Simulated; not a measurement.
# C2H9FSi2: results and run times by method

C2H9FSi2 (SMILES FC([SiH3])C[SiH3]) has 14 atoms, and is taken here as neutral and with spin multiplicity 1. A run at the CCSD(T)/def2-TZVPP level (303 basis functions) finished in 14 min, on 4 threads of an Arm Neoverse V2.

Neighbour distances include: Si–C 1.89 to 1.90 Å, C–F 1.40 Å, C–C 1.52 Å, Si–H 1.48 to 1.49 Å. Single points, computed with an electronic-structure code. Each one ran with 4 threads of an Arm Neoverse V2.

| Method | Basis | Energy (hartree) | Correlation energy (hartree) | HOMO–LUMO gap (eV) | Dipole (D) | Wall time | Notes |
| --- | --- | --- | --- | --- | --- | --- | --- |
| LDA | def2-TZVPP (303 functions) | −756.77558 | – | 6.18 | – | 1.6 s |  |
| revPBE-D4 | def2-TZVPP (303 functions) | −760.37489 | – | 6.36 | – | 2.5 s |  |
| B97M-V | def2-TZVPP (303 functions) | −760.34391 | – | 6.82 | – | 12 s |  |
| r²SCAN-D4 | def2-TZVPP (303 functions) | −760.38209 | – | 7.01 | 1.69 | 6.5 s | also forces |
| HSE06-D4 | def2-TZVPP (303 functions) | −760.06902 | – | 7.66 | – | 4.3 s |  |
| PBE0-D4 | def2-TZVPP (303 functions) | −760.09255 | – | 8.43 | – | 4.1 s |  |
| r²SCANh-D4 | def2-TZVPP (303 functions) | −760.37132 | – | 7.77 | – | 6.5 s |  |
| PBE-QIDH | def2-TZVPP (303 functions) | −759.89219 | – | – | – | 7.5 s | 13 frozen orbitals |
| MP2 | def2-QZVPP (581 functions) | −759.30079 | −0.91661 | – | – | 34 s | 13 frozen orbitals |
| RPA@PBE | def2-TZVPP (303 functions) | −759.76801 | −1.47951 | – | – | 7.5 s | 13 frozen orbitals |
| CCSD(T) | def2-TZVPP (303 functions) | −759.30571 | −0.94765 | – | – | 14 min | 13 frozen orbitals |

At the same numerical settings on the same kind of machine, PBE-QIDH/def2-TZVPP took about 4.8 times as long as LDA/def2-TZVPP, RPA@PBE/def2-TZVPP about 4.8 times and CCSD(T)/def2-TZVPP about 560 times. No ratio to LDA/def2-TZVPP is drawn for r²SCAN-D4/def2-TZVPP or MP2/def2-QZVPP, since the runs differ in settings.

Times are wall-clock times, each measured once on a host shared with other jobs, which makes it rough. The program was a development build of December 2026, and later builds may differ in speed. Unless noted, its times include a search for a lower state from other starts. Results belong to these settings; their convergence is not shown here.
